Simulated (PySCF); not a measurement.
# What PBE0 and MP2 cost for C2H7NOSi

C2H7NOSi (SMILES NC[SiH2]C=O) has 12 atoms, and is taken here as neutral and with spin multiplicity 1. A run at the MP2/ANO-RCC-VDZP level (109 basis functions) took 43 s in PySCF, on 1 thread of an Arm Neoverse V1. Every run below took under a minute.

Neighbour distances include: Si–C 1.91 to 1.92 Å, C–O 1.21 Å, C–N 1.46 Å, Si–H 1.46 to 1.47 Å. TDDFT calculation with polarisability, run with PySCF 2.14.0 (with in-house routines). Settings: def2-SVPD (163 functions); density fitting. PBE0 (6 singlets and 2 triplets) took 23 s on 1 thread of an Arm Neoverse N1. Result: lowest singlet excitation 3.14 eV, HOMO–LUMO gap 5.27 eV.

Another geometry was used too. Neighbour distances include: Si–C 1.92 to 1.93 Å, C–O 1.21 Å, C–N 1.46 Å, Si–H 1.46 Å. Single point, run with PySCF 2.14.0. Settings: ANO-RCC-VDZP (109 functions); sfX2C. MP2 (9 frozen orbitals) took 43 s on 1 thread of an Arm Neoverse V1. Result: energy −499.56504 hartree, correlation energy −0.74698 hartree.

The MP2/ANO-RCC-VDZP run was launched with `OMP_NUM_THREADS=1 python input.py`.

Each time is the wall time of a single run on a shared host, where other jobs can slow it. Results belong to these settings; their convergence is not shown here.
